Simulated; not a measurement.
# Timings for ScTi23O48: PBE, HSE06 and more

The system is a supercell of composition ScTi23O48 with a charge of −1 per cell. A run at the HSE06 level (72 atoms, 1×1×1 k mesh) finished in 24 s, on one NVIDIA H100 GPU and 4 threads of an AMD EPYC 7R13 (Zen 3). Every run below took under a minute.

Cell: 72 atoms, edges of 9.183, 9.183 and 8.817 Å, angles of 90°, 10.33 Å³ per atom. Single points with forces, populations and analysis of states, computed with an electronic-structure code. Settings: no spin polarisation. Hardware for each run: one NVIDIA H100 GPU and 4 threads of an AMD EPYC 7R13 (Zen 3).

| Method | Basis | k mesh | Gap (eV) | Largest force (eV/Å) | Wall time | Notes |
| --- | --- | --- | --- | --- | --- | --- |
| PBE | PAW, 420 eV | 1×1×1 shifted | 2.21 | 0.126 | 3.6 s | symmetry off |
| PBEsol | PAW, 420 eV | 1×1×1 | 1.81 | 0.077 | 3.5 s |  |
| r²SCAN | PAW, 500 eV | 1×1×1 shifted | 2.56 | 0.053 | 9.3 s | symmetry off |
| HSE06 | PAW, 420 eV | 1×1×1 | 3.36 | 0.392 | 24 s |  |

No ratio to PBE is drawn for r²SCAN or HSE06, since the runs differ in settings. The gap is 1.55 eV wider with HSE06 than with PBEsol. A busy host probably lengthened the run of r²SCAN.

Starting cell: 72 atoms, edges of 9.183, 9.183 and 8.817 Å, angles of 90°, 10.33 Å³ per atom. Its atoms' positions may differ from those above. Relaxation of the atoms, computed with an electronic-structure code. Further output: populations and analysis of states. Settings: plane waves to 420 eV with PAW; a 1×1×1 shifted k mesh; no spin polarisation; symmetry off. HSE06 took 22 s on one NVIDIA GB200 GPU and 8 threads of an Arm Neoverse V2. Result: gap 3.76 eV.

The HSE06 (single point) run was launched with `dft run in.yaml --threads 4 --pin off --max-ram 42750MiB --runs-dir r --events-out ev --progress --plain --backend cuda --devices 0, --max-vram 37GiB`.

Each time is the wall time of a single run on a shared host, where other jobs can slow it. Other jobs may have used the GPU too. The times of the program are those of a development build of December 2026. Gaps lie between the cell's highest filled and lowest empty level on the k mesh. The 1×1×1 mesh is coarse, and a denser one would cost more. The results hold for the settings shown, and need not be converged.
